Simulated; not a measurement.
# How long does CCSD(T) take for C5H8S2?

C5H8S2 (SMILES C1=CSCSCC1) has 15 atoms, and is taken here as neutral and with spin multiplicity 1. A run at the CCSD(T)/def2-SVP level (146 basis functions) took 28 s, on 4 threads of an Arm Neoverse V2. Every run below took under a minute.

Neighbour distances: C–S 1.77 to 1.83 Å, C–C 1.34 to 1.53 Å, C–H 1.09 to 1.11 Å. Single points, run with an electronic-structure code. Each run used 4 threads of an Arm Neoverse V2.

| Method | Basis | Energy (hartree) | Correlation energy (hartree) | Wall time | Notes |
| --- | --- | --- | --- | --- | --- |
| MP2 | def2-TZVPP (351 functions) | −990.29957 | −1.18327 | 17 s | 15 frozen orbitals |
| CCSD(T) | def2-SVP (146 functions) | −989.68237 | −1.05878 | 28 s | 15 frozen orbitals |

No ratio is drawn from the two times, since the runs differ in settings.

Another geometry was used too. Neighbour distances: C–S 1.76 to 1.82 Å, C–C 1.33 to 1.53 Å, C–H 1.08 to 1.10 Å. Single point, run with an electronic-structure code. Settings: def2-SVP (146 functions); no search from other starts. r²SCAN-D4 took 2.4 s on 4 threads of an Arm Neoverse V2. Result: energy −991.13929 hartree.

The CCSD(T)/def2-SVP run was launched with `dft run input.yaml --threads 4 --pin off --max-ram 7830MiB --events-out events.jsonl --progress --plain --runs-dir runs`.

Times are wall-clock times, each measured once on a shared host, where other jobs can slow it. The program was a development build of December 2026, and later builds may differ in speed. Unless noted, its times include a search for a lower state from other starts. Results belong to these settings; their convergence is not shown here.
